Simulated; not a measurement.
Timings for CH5BeFSi: HF and r²SCAN

CH5BeFSi (SMILES [BeH][SiH](C)F) has 9 atoms, and is taken here as neutral and with spin multiplicity 1. A run at the r²SCAN-D4/def2-SVP level (80 basis functions) took 2.4 s, on 1 thread of an Arm Neoverse V1.

Neighbour distances include: Si–F 1.65 Å, Si–C 1.91 Å, Be–Si 2.16 Å, Si–H 1.48 Å. Single points, run with an electronic-structure code. Each one ran with 1 thread of an Arm Neoverse V1.

Method     Basis                    Energy (hartree)  Wall time  Notes
r²SCAN-D4  def2-SVP (80 functions)  −444.88679        2.4 s      no search from other starts
HF         STO-3G (29 functions)    −438.39577        0.16 s

No cost ratio is given, since the runs differ in settings.

The r²SCAN-D4/def2-SVP run was launched with:
    dft run input.yaml --threads 1 --pin off --max-ram 2610MiB --events-out events.jsonl --progress --plain --runs-dir runs

Each time is the wall time of a single run on a shared host, where other jobs can slow it. The program was a development build of December 2026, and later builds may differ in speed. Unless noted, its times include a search for a lower state from other starts. Results belong to these settings; their convergence is not shown here.
